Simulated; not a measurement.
# Timings for Zn8S7Cl2: PBE, PBE0 and more

Zn8S7Cl2 has 17 atoms, and is taken here with a charge of −1 and with spin multiplicity 2. A run at the PBE0/def2-TZVPD level (822 basis functions) finished in 33 s, on one NVIDIA H100 GPU and 2 threads of an AMD EPYC 7R13 (Zen 3).

Neighbour distances: Zn–Zn 2.70 to 3.04 Å, Zn–Cl 2.29 to 2.62 Å, Zn–S 2.15 to 2.67 Å. Single points, computed with an electronic-structure code. Settings: unrestricted; no search from other starts; density fitting. Hardware for each run: one NVIDIA H100 GPU and 2 threads of an AMD EPYC 7R13 (Zen 3).

| Method | Basis | Energy (hartree) | Wall time | Notes |
| --- | --- | --- | --- | --- |
| BLYP-D4 | def2-TZVP (717 functions) | −17944.56890 | 9.0 s | started from an earlier run |
| PBE-D4 | def2-TZVP (717 functions) | −17940.21366 | 9.5 s | started from an earlier run |
| PBE0 | def2-TZVPD (822 functions) | −17940.59442 | 33 s | also forces |

No ratio to PBE-D4/def2-TZVP is drawn for PBE0/def2-TZVPD, since the runs differ in settings.

The PBE0/def2-TZVPD run was launched with `dft run in.yaml --threads 2 --pin off --events-out ev --progress --plain --max-ram 32768MiB --backend cuda --devices 0, --max-vram 18GiB`.

Times are wall-clock times, each measured once on a shared host, where other jobs can slow it. Other jobs may have used the GPU too. The times of the program are those of a development build of December 2026. Results belong to these settings; their convergence is not shown here.
